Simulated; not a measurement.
# InSi31C32: results and run times by method

The system is a supercell of composition InSi31C32. A run at the HSE06 level (64 atoms, 1×1×1 shifted k mesh) needed 4.2 min, on 7 threads of an Arm Neoverse V2. Every run below took under five minutes.

Cell: 64 atoms, edges of 8.714 Å, angles of 90°, 10.34 Å³ per atom. Single points with forces, populations and analysis of states, computed with an electronic-structure code. Settings: a 1×1×1 shifted k mesh; spin-polarised; symmetry off. Hardware for each run: 7 threads of an Arm Neoverse V2.
- r²SCAN (plane waves to 500 eV with PAW): 46 s; gap 0.17 eV, largest force 0.199 eV/Å, net moment 1.00 μB
- HSE06 (plane waves to 420 eV with PAW): 4.2 min; largest force 0.357 eV/Å

No ratio is drawn from the two times, since the runs differ in settings. At one k point in this cell, the results of HSE06 may be off.

Times are wall-clock times, each measured once on a shared host, where other jobs can slow it. The program was a development build of December 2026, and later builds may differ in speed. With spin, its times can include a search for a lower state. Gaps lie between the cell's highest filled and lowest empty level on the k mesh. The 1×1×1 mesh is coarse, and a denser one would cost more. The results hold for the settings shown, and need not be converged.
